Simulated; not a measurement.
# How long does PBE0 take for Ga4?

Ga4 has 4 atoms, and is taken here as neutral and with spin multiplicity 1. A run at the PBE0-D4/def2-TZVP level (192 basis functions) took 4.8 s, on 4 threads of an Arm Neoverse V2.

Neighbour distances: Ga–Ga 2.87 Å. Single points, computed with an electronic-structure code. Settings: def2-TZVP (192 functions); no search from other starts. Each run used 4 threads of an Arm Neoverse V2.

| Method | Energy (hartree) | HOMO–LUMO gap (eV) | Wall time | Notes |
| --- | --- | --- | --- | --- |
| PBE-D4 | −7698.26788 | – | 2.0 s | started from an earlier run |
| r²SCAN-D4 | −7699.35053 | 0.19 | 4.9 s | started from an earlier run |
| PBE0-D4 | −7698.39688 | 1.22 | 4.8 s |  |

No ratio to PBE-D4 is drawn for r²SCAN-D4 or PBE0-D4, because of different settings or a start from an earlier run.

The PBE0-D4 run was launched with `dft run in.yaml --threads 4 --pin off --events-out ev --progress --plain --max-ram 4787MiB`.

Times are wall-clock times, each measured once on a shared host, where other jobs can slow it. The times of the program are those of a development build of December 2026. Results belong to these settings; their convergence is not shown here.
